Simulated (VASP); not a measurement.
# What PBE and HSE06 cost for PuO2

The system is a crystal of composition PuO2. A run at the HSE06 level (3 atoms, 2×2×2 k mesh) took 9.2 min in VASP, with 1 MPI rank on an Intel Xeon Platinum 8488C (Sapphire Rapids).

Cell: 3 atoms, space group Fm-3m, edges of 3.811 Å, angles of 60°, 13.04 Å³ per atom. Single points with forces and stress, computed with VASP 6.6.1. Settings: plane waves to 600 eV with PAW (O, Pu); a 12×12×12 k mesh.

| Method | Gap (eV) | Pressure (GPa) | Net moment (μB) | Wall time | Hardware | Notes |
| --- | --- | --- | --- | --- | --- | --- |
| PBE | none | −10.0 | – | 2.5 min | 1 MPI rank, AMD EPYC 9R14 (Zen 4) | no spin polarisation |
| PBEsol | none | −8.9 | 4.00 | 6.1 min | 1 MPI rank, Intel Xeon Platinum 8488C (Sapphire Rapids) | spin-polarised; also populations and fields on a grid |

No ratio is drawn from the two times, since the runs differ in hardware and settings.

Another cell: 3 atoms, space group R-3m, edges of 3.816 Å, angles of 60°, 13.09 Å³ per atom. Single point with forces, stress, populations and fields on a grid, run with VASP 6.6.1. Settings: plane waves to 640 eV with PAW (O, Pu); a 2×2×2 k mesh; spin-polarised. HSE06 took 9.2 min with 1 MPI rank on an Intel Xeon Platinum 8488C (Sapphire Rapids). Result: gap 2.01 eV, pressure 0.8 GPa, largest force 0.719 eV/Å, net moment 4.00 μB.

The forces show that the atoms are well away from equilibrium. The time of HSE06 includes a first step with PBE, which took 22 s.

Each step of the HSE06 run was launched with `mpirun -np 1 vasp_std > vasp.out`.

Times are wall-clock times, each measured once on a shared host, where other jobs can slow it. Gaps are read on the k mesh, which can miss the band edges. The 2×2×2 mesh is coarse, and a denser one would cost more. Some runs may not have reached the lowest state. Results belong to these settings; their convergence is not shown here.
